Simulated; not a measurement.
How long does r²SCAN take for Li4Ca2MgSi2N6?

The system is a crystal of composition Li4Ca2MgSi2N6. A run at the r²SCAN level (15 atoms, 6×6×5 k mesh) needed 75 s, on 1 thread of an Arm Neoverse V2. Every run below took under five minutes.

Cell: 15 atoms, space group C2/m, edges of 5.738, 5.738 and 5.643 Å, angles of 92.5°, 92.5° and 117.8°, 10.92 Å³ per atom. Single points with forces, stress, populations and field gradients, computed with an electronic-structure code. Settings: a 6×6×5 k mesh; no spin polarisation. Each one ran with 1 thread of an Arm Neoverse V2.

Method  Basis        Gap (eV)  Pressure (GPa)  Largest force (eV/Å)  Wall time  Notes
PBE     PAW, 420 eV  3.33      −0.1            0.043                 40 s       also fields on a grid
r²SCAN  PAW, 500 eV  3.82      −3.0            0.268                 75 s

No cost ratio is given, since the runs differ in settings.

The r²SCAN run was launched with:
    dft run input.yaml --threads 1 --pin off --max-ram 2560MiB --backend cpu --events-out ev --progress --plain --runs-dir out

Times are wall-clock times, each measured once on a host shared with other jobs, which makes it rough. The program was a development build of December 2026, and later builds may differ in speed. Gaps are read on the k mesh, which can miss the band edges. Results belong to these settings; their convergence is not shown here.
